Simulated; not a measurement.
# YbNiH3 at 3 levels of theory: results, times and hardware

The system is a crystal of composition YbNiH3. A relaxation of cell and atoms at the r²SCAN level (5 atoms, 10×10×10 k mesh) took 18 s, on 8 threads of an Arm Neoverse V2.

Starting cell: 5 atoms, space group Pm-3m, edges of 3.482 Å, angles of 90°, 8.44 Å³ per atom. Relaxations of cell and atoms, run with an electronic-structure code. Settings: a 10×10×10 k mesh.
- PBE (plane waves to 420 eV with PAW; no spin polarisation): 3.0 s on 8 threads of an Arm Neoverse V2; relaxed volume 8.71 Å³/atom, no gap
- PBEsol (plane waves to 420 eV with PAW; no spin polarisation): 4.6 s on 8 threads of an AMD EPYC 7R43 (Zen 3); relaxed volume 8.31 Å³/atom, no gap
- r²SCAN (plane waves to 500 eV with PAW; spin-polarised; also populations): 18 s on 8 threads of an Arm Neoverse V2; relaxed volume 8.48 Å³/atom, no gap

No ratio to PBE is drawn for r²SCAN, since the runs differ in settings.

The r²SCAN run was launched with `dft run input.yaml --threads 8 --pin off --max-ram 14336MiB --backend cpu --events-out ev --progress --plain --runs-dir out`.

Times are wall-clock times, each measured once on a host shared with other jobs, which makes it rough. The times of the program are those of a development build of December 2026. With spin, its times can include a search for a lower state. Some runs may not have reached the lowest state. Results belong to these settings; their convergence is not shown here.
